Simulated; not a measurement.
# CB2Si: results and run times by method

CB2Si (SMILES [Si]=C1B=B1) has 4 atoms, and is taken here as neutral and with spin multiplicity 1. A run at the r²SCAN-D4/def2-SVP level (60 basis functions) took 2.1 s, on 1 thread of an Arm Neoverse V1. Every run below took under ten seconds.

Neighbour distances: Si–C 1.80 Å, B–C 1.51 Å, B–B 1.51 Å. Single points, computed with an electronic-structure code. Each one ran with 1 thread of an Arm Neoverse V1.
- r²SCAN-D4 (def2-SVP, 60 functions; no search from other starts): 2.1 s; energy −376.76344 hartree
- HF (STO-3G, 24 functions): 0.20 s; energy −371.31745 hartree

No ratio is drawn from the two times, since the runs differ in settings.

The r²SCAN-D4/def2-SVP run was launched with `dft run input.yaml --threads 1 --pin off --max-ram 2610MiB --events-out events.jsonl --progress --plain --runs-dir runs`.

Times are wall-clock times, each measured once on a shared host, where other jobs can slow it. The program was a development build of December 2026, and later builds may differ in speed. Unless noted, its times include a search for a lower state from other starts. The results hold for the settings shown, and need not be converged.
